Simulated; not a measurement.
The cost of calculations on ZrSe2

ZrSe2 has 3 atoms, and is taken here with a charge of +1 and with spin multiplicity 2. A run at the PBE0-D4/def2-TZVP level (136 basis functions) needed 4.1 s, on 4 threads of an Intel Xeon Platinum 8259CL (Cascade Lake), building on an earlier run.

Neighbour distances: Zr–Se 2.36 Å. Single points, computed with an electronic-structure code. Settings: def2-TZVP (136 functions); unrestricted; no search from other starts; core potential; started from an earlier run. Each run used 4 threads of an Intel Xeon Platinum 8259CL (Cascade Lake).

Method     Energy (hartree)  Wall time
PBE-D4     −4849.24976       2.3 s
r²SCAN-D4  −4849.94396       4.7 s
PBE0-D4    −4849.36083       4.1 s

No ratio to PBE-D4 is drawn for r²SCAN-D4 or PBE0-D4, because of a start from an earlier run.

The PBE0-D4 run was launched with:
    dft run in.yaml --threads 4 --pin off --events-out ev --progress --plain --max-ram 3916MiB

Times are wall-clock times, each measured once on a shared host, where other jobs can slow it. The times of the program are those of a development build of December 2026. Results belong to these settings; their convergence is not shown here.
